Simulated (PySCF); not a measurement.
# How long does PBE0 take for C6H11NOSi?

C6H11NOSi (SMILES CC(=O)NC1C=CC[SiH2]1) has 20 atoms, and is taken here as neutral and with spin multiplicity 1. An NMR calculation at the PBE0/pcSseg-1 level (215 basis functions) took 43 s in PySCF, on 1 thread of an Intel Xeon 6975P-C (Granite Rapids). Every run below took under a minute.

Neighbour distances include: Si–C 1.92 to 1.93 Å, C–O 1.23 Å, C–N 1.35 to 1.44 Å, C–C 1.34 to 1.50 Å. NMR calculations, computed with PySCF 2.14.0 (with in-house routines). Settings: pcSseg-1 (215 functions); density fitting. Hardware for each run: 1 thread of an Intel Xeon 6975P-C (Granite Rapids).
- PBE0 (also field gradients and fields on a grid): 43 s; mean C shielding 94.8 ppm, mean H shielding 27.84 ppm, HOMO–LUMO gap 7.20 eV
- ωB97X-D: 43 s; mean C shielding 94.6 ppm, mean H shielding 28.00 ppm, HOMO–LUMO gap 10.86 eV

No ratio is drawn from the two times, since the runs differ in settings.

Times are wall-clock times, each measured once on a host shared with other jobs, which makes it rough. The results hold for the settings shown, and need not be converged.
